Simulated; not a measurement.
C6H5FO: results and run times by method

C6H5FO (SMILES C=Cc1occc1F) has 13 atoms, and is taken here as neutral and with spin multiplicity 1. A run at the CCSD(T)/def2-SVP level (137 basis functions) needed 86 s, on 2 threads of an Intel Xeon at 2.5 GHz (Skylake/Cascade Lake). Every run below took under five minutes.

Neighbour distances: C–F 1.32 Å, C–O 1.34 to 1.36 Å, C–C 1.34 to 1.44 Å, C–H 1.09 Å. Single points, run with an electronic-structure code. Each one ran with 2 threads of an Intel Xeon at 2.5 GHz (Skylake/Cascade Lake).

Method   Basis                       Energy (hartree)  Correlation energy (hartree)  Wall time  Notes
MP2      def2-TZVPP (318 functions)  −405.93700        −1.41892                      37 s       8 frozen orbitals
CCSD(T)  def2-SVP (137 functions)    −405.27474        −1.22622                      86 s       8 frozen orbitals

No cost ratio is given, since the runs differ in settings.

Another geometry was used too. Neighbour distances: C–F 1.34 Å, C–O 1.34 to 1.35 Å, C–C 1.33 to 1.44 Å, C–H 1.07 to 1.08 Å. Single point, computed with an electronic-structure code. Settings: def2-SVP (137 functions); no search from other starts. r²SCAN-D4 took 5.4 s on 2 threads of an Intel Xeon at 2.5 GHz (Skylake/Cascade Lake). Result: energy −406.14057 hartree, HOMO–LUMO gap 3.77 eV.

The CCSD(T)/def2-SVP run was launched with:
    dft run input.yaml --threads 2 --pin off --max-ram 5220MiB --events-out events.jsonl --progress --plain --runs-dir runs

Times are wall-clock times, each measured once on a host shared with other jobs, which makes it rough. The program was a development build of December 2026, and later builds may differ in speed. Unless noted, its times include a search for a lower state from other starts. The results hold for the settings shown, and need not be converged.
